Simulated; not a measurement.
BeZr2Mo3 at 2 levels of theory: results, times and hardware

The system is a crystal of composition BeZr2Mo3. A run at the r²SCAN level (6 atoms, 10×10×4 k mesh) finished in 63 s, on 1 thread of an Arm Neoverse V1. Every run below took under five minutes.

Cell: 6 atoms, space group P-4m2, edges of 3.233, 3.233 and 10.015 Å, angles of 90°, 17.45 Å³ per atom. Single points with forces and stress, computed with an electronic-structure code. Settings: a 10×10×4 k mesh; no spin polarisation. Each run used 1 thread of an Arm Neoverse V1.

Method  Basis        Gap (eV)  Pressure (GPa)  Largest force (eV/Å)  Wall time  Notes
PBE     PAW, 420 eV  none      0.0             0.003                 2.6 min    also bands on a path, DOS, Bader charges, populations and fields on a grid
r²SCAN  PAW, 500 eV  none      −1.0            0.076                 63 s

No cost ratio is given, since the runs differ in settings.

The r²SCAN run was launched with:
    dft run input.yaml --threads 1 --pin off --max-ram 2560MiB --backend cpu --events-out ev --progress --plain --runs-dir out

Each time is the wall time of a single run on a shared host, where other jobs can slow it. The times of the program are those of a development build of December 2026. The results hold for the settings shown, and need not be converged.
